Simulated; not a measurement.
# Timings for Li4Br3: PBE, PBE0 and more

Li4Br3 has 7 atoms, and is taken here as neutral and with spin multiplicity 2. A run at the PBE0-D4/def2-TZVP level (200 basis functions) needed 13 s, on 4 threads of an Arm Neoverse V1, building on an earlier run.

Neighbour distances: Li–Br 2.44 to 2.53 Å, Li–Li 3.08 Å. Single points, computed with an electronic-structure code. Settings: def2-TZVP (200 functions); unrestricted; no search from other starts; started from an earlier run. Hardware for each run: 4 threads of an Arm Neoverse V1.

| Method | Energy (hartree) | Wall time |
| --- | --- | --- |
| PBE-D4 | −7751.63253 | 6.0 s |
| r²SCAN-D4 | −7752.82487 | 19 s |
| PBE0-D4 | −7751.92009 | 13 s |

No ratio to PBE-D4 is drawn for r²SCAN-D4 or PBE0-D4, because of a start from an earlier run.

The PBE0-D4 run was launched with `dft run in.yaml --threads 4 --pin off --events-out ev --progress --plain --max-ram 3916MiB`.

Each time is the wall time of a single run on a shared host, where other jobs can slow it. The times of the program are those of a development build of December 2026. Results belong to these settings; their convergence is not shown here.
